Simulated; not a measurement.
# What PBEsol and HSE06 cost for C32H4O4

The system is a slab of composition C32H4O4. A run at the HSE06 level (40 atoms, 4×3×1 k mesh) finished in 94 s, on 7 threads of an Arm Neoverse V2. Every run below took under five minutes.

Starting cell: 40 atoms, edges of 2.513, 3.554 and 34.347 Å, angles of 90°. Relaxation of the atoms, computed with an electronic-structure code. Further output: populations. Settings: plane waves to 420 eV with PAW; a 6×4×1 k mesh; no spin polarisation. PBEsol took 85 s on 7 threads of an Arm Neoverse V2. Result: gap 3.92 eV.

Cell: 40 atoms, edges of 2.513, 3.554 and 34.347 Å, angles of 90°. Its atoms' positions may differ from those above. Single point with forces, populations and analysis of states, computed with an electronic-structure code. Settings: plane waves to 420 eV with PAW; a 4×3×1 k mesh; no spin polarisation. HSE06 took 94 s on 7 threads of an Arm Neoverse V2. Result: gap 5.33 eV, largest force 0.552 eV/Å.

The forces show that the atoms are well away from equilibrium.

Times are wall-clock times, each measured once on a shared host, where other jobs can slow it. The times of the program are those of a development build of December 2026. Gaps lie between the cell's highest filled and lowest empty level on the k mesh. Results belong to these settings; their convergence is not shown here.
